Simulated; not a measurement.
How long does PBE0 take for C5H3BrOSe?

C5H3BrOSe (SMILES O=Cc1[se]ccc1Br) has 11 atoms, and is taken here as neutral and with spin multiplicity 3, which need not be its ground state. A run at the PBE0/def2-SVPD level (229 basis functions) needed 83 s, on 4 threads of an Arm Neoverse V1. Every run below took under five minutes.

Neighbour distances include: C–Br 1.90 Å, C–Se 1.86 to 1.89 Å, C–O 1.21 Å, C–C 1.37 to 1.46 Å. Single point, run with an electronic-structure code. Settings: def2-SVPD (229 functions); unrestricted. PBE0 took 83 s on 4 threads of an Arm Neoverse V1. Result: energy −5241.47242 hartree.

Another geometry was used too. Neighbour distances include: C–Br 1.89 Å, C–Se 1.85 to 1.87 Å, C–O 1.21 Å, C–C 1.36 to 1.44 Å. Single point, computed with an electronic-structure code. Settings: def2-SVP (163 functions); unrestricted; no search from other starts. r²SCAN-D4 took 12 s on 4 threads of an Arm Neoverse V1. Result: energy −5242.18575 hartree.

The PBE0/def2-SVPD run was launched with:
    dft run input.yaml --threads 4 --pin off --max-ram 7830MiB --events-out events.jsonl --progress --plain --runs-dir runs

Times are wall-clock times, each measured once on a shared host, where other jobs can slow it. The times of the program are those of a development build of December 2026. Unless noted, its times include a search for a lower state from other starts. The results hold for the settings shown, and need not be converged.
